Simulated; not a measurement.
Ga2HO at 13 levels of theory: results, times and hardware

Ga2HO has 4 atoms, and is taken here as neutral and with spin multiplicity 2. A run at the CCSDT(Q)/cc-pVDZ level (73 basis functions) needed 4.7 min, on 1 thread of an Arm Neoverse V2. Every run below took under five minutes.

Neighbour distances: Ga–Ga 2.28 Å, Ga–O 1.78 Å, O–H 0.96 Å. Single points, run with an electronic-structure code.

Method         Basis                    Energy (hartree)  Correlation energy (hartree)  Wall time  Hardware                                            Notes
BLYP           cc-pVDZ (73 functions)   −3925.60080       –                             8.5 s      1 thread, Arm Neoverse V2                           unrestricted
PBE            cc-pVDZ (73 functions)   −3924.80385       –                             8.0 s      1 thread, Arm Neoverse V2                           unrestricted
r²SCAN         cc-pVDZ (73 functions)   −3925.39706       –                             18 s       1 thread, Arm Neoverse V2                           unrestricted
HF             cc-pVDZ (73 functions)   −3921.86861       –                             15 s       1 thread, Arm Neoverse V2                           unrestricted
B3LYP          cc-pVDZ (73 functions)   −3925.56329       –                             10 s       1 thread, Arm Neoverse V2                           unrestricted
PBE0           cc-pVDZ (73 functions)   −3924.87437       –                             13 s       1 thread, Arm Neoverse V2                           unrestricted
ωB97M-V        cc-pVDZ (73 functions)   −3925.23270       –                             42 s       1 thread, Arm Neoverse V2                           unrestricted
B2PLYP         cc-pVDZ (73 functions)   −3924.56256       –                             9.0 s      1 thread, Arm Neoverse V2                           29 frozen orbitals; unrestricted
RPA@PBE        cc-pVDZ (73 functions)   −3922.28794       −0.47315                      11 s       1 thread, Arm Neoverse V2                           29 frozen orbitals; unrestricted
MRCISD+Q(9,9)  cc-pVDZ (73 functions)   −3922.18206       –                             58 s       1 thread, Arm Neoverse V2                           frozen core; restricted open-shell
CCSD(T)        cc-pVDZ (73 functions)   −3922.18199       −0.31338                      68 s       1 thread, Arm Neoverse V2                           29 frozen orbitals; unrestricted
CCSD(T)        cc-pVTZ (130 functions)  −3922.42491       −0.38903                      28 s       1 × NVIDIA H100 + 2 threads, AMD EPYC 7R13 (Zen 3)  29 frozen orbitals; restricted open-shell; also forces
CCSDT(Q)       cc-pVDZ (73 functions)   −3922.18439       −0.31578                      4.7 min    1 thread, Arm Neoverse V2                           29 frozen orbitals; unrestricted

No ratio to PBE/cc-pVDZ is drawn for the higher levels, because of different hardware or settings or searches for a lower state. ⟨S²⟩ of the unrestricted determinant reaches 1.03, against 0.75 for a pure spin state. CCSDT(Q)/cc-pVDZ lies 2.40 millihartree below CCSD(T)/cc-pVDZ. The T1 diagnostic reaches 0.068, so coupled cluster is less dependable here than usual.

Another geometry was used too. Neighbour distances: Ga–Ga 2.71 Å, Ga–O 1.75 Å, O–H 0.98 Å. The geometry need not be a minimum. Single points, run with an electronic-structure code. Settings: cc-pVDZ (73 functions); unrestricted. Hardware for each run: 1 thread of an AMD EPYC 9R45 (Zen 5).

Method  Energy (hartree)  Correlation energy (hartree)  Wall time  Notes
PBE     −3924.81258       –                             8.5 s
MP2     −3922.16301       −0.27869                      1.8 s      29 frozen orbitals; no search from other starts

No ratio is drawn from the two times, since the runs differ in settings.

The CCSDT(Q)/cc-pVDZ run was launched with:
    dft run in.yaml --threads 1 --pin off --events-out ev --progress --plain --max-ram 2393MiB

Each time is the wall time of a single run on a shared host, where other jobs can slow it. Other jobs may have used the GPU too. The program was a development build of December 2026, and later builds may differ in speed. Unless noted, its times include a search for a lower state from other starts. The results hold for the settings shown, and need not be converged.
